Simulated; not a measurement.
# How long does r²SCAN take for TlAl?

The system is a crystal of composition TlAl. A relaxation of cell and atoms at the r²SCAN level (8 atoms, 8×8×8 k mesh) took 7.3 min, on 1 thread of an Intel Xeon at 2.5 GHz (Skylake/Cascade Lake). Every run below took under ten minutes.

Starting cell: 8 atoms, space group R-3m, edges of 6.303 Å, angles of 60°, 22.13 Å³ per atom. Relaxation of cell and atoms, computed with an electronic-structure code. Settings: plane waves to 500 eV with PAW; an 8×8×8 k mesh; no spin polarisation. r²SCAN took 7.3 min on 1 thread of an Intel Xeon at 2.5 GHz (Skylake/Cascade Lake). Result: relaxed volume 23.74 Å³/atom, no gap.

Starting cell: 8 atoms, space group Fd-3m, edges of 6.390 Å, angles of 60°, 23.06 Å³ per atom. Relaxation of cell and atoms, run with an electronic-structure code. Settings: plane waves to 420 eV with PAW; an 8×8×8 k mesh; no spin polarisation. PBE took 22 s on 1 thread of an Intel Xeon 6975P-C (Granite Rapids). Result: relaxed volume 24.64 Å³/atom, no gap.

The r²SCAN run was launched with `dft run input.yaml --threads 1 --pin off --max-ram 2560MiB --backend cpu --events-out ev --progress --plain --runs-dir out`.

Times are wall-clock times, each measured once on a host shared with other jobs, which makes it rough. The times of the program are those of a development build of December 2026. Results belong to these settings; their convergence is not shown here.
